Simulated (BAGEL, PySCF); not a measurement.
# How long does ωB97X take for C3H7N?

C3H7N has 11 atoms, and is taken here with a charge of +1 and with spin multiplicity 2. A run at the ωB97X-D3(BJ)/ma-def2-TZVP level (182 basis functions) needed 14 s in PySCF, on 1 thread of an Arm Neoverse V1.

Neighbour distances: C–N 1.44 Å, C–C 1.48 Å, C–H 1.10 to 1.11 Å. Single point, run with PySCF 2.14.0 (with in-house routines). Settings: ma-def2-TZVP (182 functions); unrestricted; density fitting. ωB97X-D3(BJ) took 14 s on 1 thread of an Arm Neoverse V1. Result: energy −173.04529 hartree.

Another geometry was used too. Neighbour distances: C–N 1.44 Å, C–C 1.48 Å, C–H 1.08 to 1.10 Å. Single point, computed with BAGEL 1.2.2. Settings: cc-pVDZ (91 functions); unrestricted; density fitting with qzvpp-jkfit. HF took 5.7 s on 1 thread of an Intel Xeon at 2.5 GHz (Skylake/Cascade Lake). Result: energy −171.79523 hartree.

Each time is the wall time of a single run on a shared host, where other jobs can slow it. The results hold for the settings shown, and need not be converged.
